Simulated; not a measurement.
# Mo4 at 8 levels of theory: results, times and hardware

Mo4 has 4 atoms, and is taken here with a charge of −1 and with spin multiplicity 2. A run at the RPA@PBE/def2-TZVPD level (160 basis functions) needed 14 s, on 4 threads of an Intel Xeon Platinum 8259CL (Cascade Lake), building on an earlier run.

Neighbour distances: Mo–Mo 2.11 to 2.95 Å. Single points, run with an electronic-structure code. Settings: def2-TZVPD (160 functions); unrestricted; no search from other starts; core potential; started from an earlier run. Hardware for each run: 4 threads of an Intel Xeon Platinum 8259CL (Cascade Lake).

| Method | Energy (hartree) | Correlation energy (hartree) | Wall time | Notes |
| --- | --- | --- | --- | --- |
| LDA | −272.33413 | – | 3.8 s |  |
| PBE-D4 | −272.92259 | – | 4.8 s |  |
| r²SCAN-D4 | −272.90897 | – | 11 s |  |
| BHLYP-D4 | −272.23481 | – | 10 s |  |
| LC-ωPBE | −272.65697 | – | 21 s |  |
| PBE0-D4 | −272.70267 | – | 14 s | also forces |
| MP2 | −271.52143 | −1.43081 | 14 s | no frozen orbitals |
| RPA@PBE | −272.18772 | −2.46022 | 14 s | no frozen orbitals |

No ratio to PBE-D4 is drawn for the higher levels, because of different settings or a start from an earlier run. The highest filled level lies above zero in at least one run, where the extra charge is then held only by the finite basis. ⟨S²⟩ of the unrestricted determinant reaches 9.11, against 0.75 for a pure spin state.

The RPA@PBE run was launched with `dft run in.yaml --threads 4 --pin off --events-out ev --progress --plain --max-ram 3916MiB`.

Each time is the wall time of a single run on a host shared with other jobs, which makes it rough. The program was a development build of December 2026, and later builds may differ in speed. Results belong to these settings; their convergence is not shown here.
